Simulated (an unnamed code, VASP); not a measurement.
# KF: results and run times by method

The system is a crystal of composition KF. A run at the r²SCAN level (4 atoms, 8×8×6 k mesh) finished in 5.8 min in VASP, with 1 MPI rank on an Intel Xeon Platinum 8259CL (Cascade Lake).

Starting cell: 4 atoms, space group I4/mmm, edges of 7.463 Å, angles of 151°, 151° and 41.5°, 24.39 Å³ per atom. Relaxation of cell and atoms, computed with the unnamed code. Settings: plane waves to 420 eV with PAW; an 8×8×8 k mesh; no spin polarisation; PBE. Result: relaxed volume 29.26 Å³/atom, gap 4.67 eV.

Another cell: 4 atoms, space group I4/mmm, edges of 3.677, 3.677 and 5.363 Å, angles of 90°, 18.13 Å³ per atom. Single point with forces and stress, computed with VASP 6.6.1. Settings: plane waves to 520 eV with PAW (F, K_sv); an 8×8×6 k mesh; no spin polarisation. r²SCAN took 5.8 min with 1 MPI rank on an Intel Xeon Platinum 8259CL (Cascade Lake). Result: gap 7.08 eV, pressure 1.5 GPa.

The time of r²SCAN includes a first step with PBE, which took 80 s.

Each step of the r²SCAN run was launched with `mpirun -np 1 vasp_std > vasp.out`.

Times are wall-clock times, each measured once on a shared host, where other jobs can slow it. The unnamed code was a development build of December 2026. Gaps are read on the k mesh, which can miss the band edges. The results hold for the settings shown, and need not be converged.
